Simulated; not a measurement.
# How long does r²SCAN take for Hf25O21?

The system is an interface cell of composition Hf25O21. A relaxation of the atoms at the r²SCAN+rVV10 level (46 atoms, 9×9×1 k mesh) took 91 s, on one NVIDIA H100 GPU and 5 threads of an AMD EPYC 7R13 (Zen 3). Every run below took under five minutes.

Starting cell: 46 atoms, edges of 6.182, 6.182 and 30.694 Å, angles of 90°, 90° and 120°. Relaxation of the atoms, computed with an electronic-structure code. Settings: plane waves to 500 eV with PAW (an earlier set); a 9×9×1 k mesh; no spin polarisation. r²SCAN+rVV10 took 91 s on one NVIDIA H100 GPU and 5 threads of an AMD EPYC 7R13 (Zen 3). Result: no gap.

Another structure of this composition, at the start: 46 atoms, edges of 6.244, 6.244 and 30.835 Å, angles of 90°, 90° and 120°. Relaxation of the atoms, computed with an electronic-structure code. Settings: plane waves to 420 eV with PAW (an earlier set); a 6×6×1 k mesh; no spin polarisation. PBE took 56 s on one NVIDIA H100 GPU and 4 threads of an AMD EPYC 7R13 (Zen 3). Result: no gap.

Times are wall-clock times, each measured once on a host shared with other jobs, which makes it rough. Other jobs may have used the GPU too. The times of the program are those of a development build of December 2026. The results hold for the settings shown, and need not be converged.
